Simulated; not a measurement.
# What PBE and CCSD(T) cost for CH3AlBN

CH3AlBN has 7 atoms, and is taken here as neutral and with spin multiplicity 1. A run at the CCSD(T)/def2-TZVPP level (177 basis functions) took 29 s, on 2 threads of an Arm Neoverse V2.

Neighbour distances include: Al–N 2.00 Å, Al–C 2.05 Å, C–N 1.63 Å, B–N 1.45 Å. Single points, computed with an electronic-structure code. Settings: def2-TZVPP (177 functions). Each run used 2 threads of an Arm Neoverse V2.
- PBE-D4: 2.0 s; energy −361.65384 hartree
- r²SCAN-D4: 4.0 s; energy −361.84084 hartree
- B3LYP-D4: 2.8 s; energy −361.97797 hartree
- PBE0-D4: 2.5 s; energy −361.68369 hartree, HOMO–LUMO gap 4.66 eV
- ωB97M-V: 8.0 s; energy −361.88187 hartree
- CCSD(T) (8 frozen orbitals): 29 s; energy −361.23961 hartree, correlation energy −0.57916 hartree

On like hardware and at like settings, r²SCAN-D4 took about 2.0 times as long as PBE-D4, ωB97M-V about 4.1 times and CCSD(T) about 15 times.

The CCSD(T) run was launched with `dft run in.yaml --threads 2 --pin off --events-out ev --progress --plain --max-ram 4352MiB`.

Each time is the wall time of a single run on a shared host, where other jobs can slow it. The times of the program are those of a development build of December 2026. Unless noted, its times include a search for a lower state from other starts. The results hold for the settings shown, and need not be converged.
